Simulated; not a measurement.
# How long does r²SCAN take for CMgO2?

CMgO2 has 4 atoms, and is taken here as neutral and with spin multiplicity 1. A run at the r²SCAN-D4/def2-SVP level (60 basis functions) needed 4.8 s, on 1 thread of an AMD EPYC (Zen 3). Every run below took under ten seconds.

Neighbour distances: Mg–C 2.13 Å, C–O 1.19 Å. Single points, computed with an electronic-structure code. Hardware for each run: 1 thread of an AMD EPYC (Zen 3).
- r²SCAN-D4 (def2-SVP, 60 functions; no search from other starts): 4.8 s; energy −388.28214 hartree
- HF (STO-3G, 24 functions): 0.72 s; energy −382.07036 hartree

No ratio is drawn from the two times, since the runs differ in settings. A busy host probably lengthened the run of r²SCAN-D4/def2-SVP.

The r²SCAN-D4/def2-SVP run was launched with `dft run input.yaml --threads 1 --pin off --max-ram 2610MiB --events-out events.jsonl --progress --plain --runs-dir runs`.

Times are wall-clock times, each measured once on a shared host, where other jobs can slow it. The times of the program are those of a development build of December 2026. Unless noted, its times include a search for a lower state from other starts. Results belong to these settings; their convergence is not shown here.
